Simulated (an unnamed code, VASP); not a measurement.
# What r²SCAN cost for Pb7

The system is a slab of composition Pb7. A run at the r²SCAN level (7 atoms, 13×13×1 k mesh) took 65 s in the unnamed code, on 2 threads of an Intel Xeon at 2.3 GHz.

Starting cell: 7 atoms, edges of 3.500, 3.500 and 37.147 Å, angles of 90°, 90° and 60°. Relaxation of the atoms, computed with VASP 6.6.1. Settings: plane waves to 450 eV with PAW (Pb_d); a 13×13×1 k mesh; no spin polarisation; PBEsol. Result: no gap.

Another structure of this composition: 7 atoms, edges of 3.533, 3.533 and 37.310 Å, angles of 90°, 90° and 60°. Single point with forces, computed with the unnamed code. Settings: plane waves to 500 eV with PAW; a 13×13×1 k mesh; no spin polarisation. r²SCAN took 65 s on 2 threads of an Intel Xeon at 2.3 GHz. Result: no gap, largest force 0.346 eV/Å.

A busy host probably lengthened the run of r²SCAN.

The r²SCAN run was launched with `dft run input.yaml --threads 2 --pin off --max-ram 4096MiB --backend cpu --events-out ev --progress --plain --runs-dir out`.

Each time is the wall time of a single run on a shared host, where other jobs can slow it. The times of the unnamed code are those of a development build of December 2026. Results belong to these settings; their convergence is not shown here.
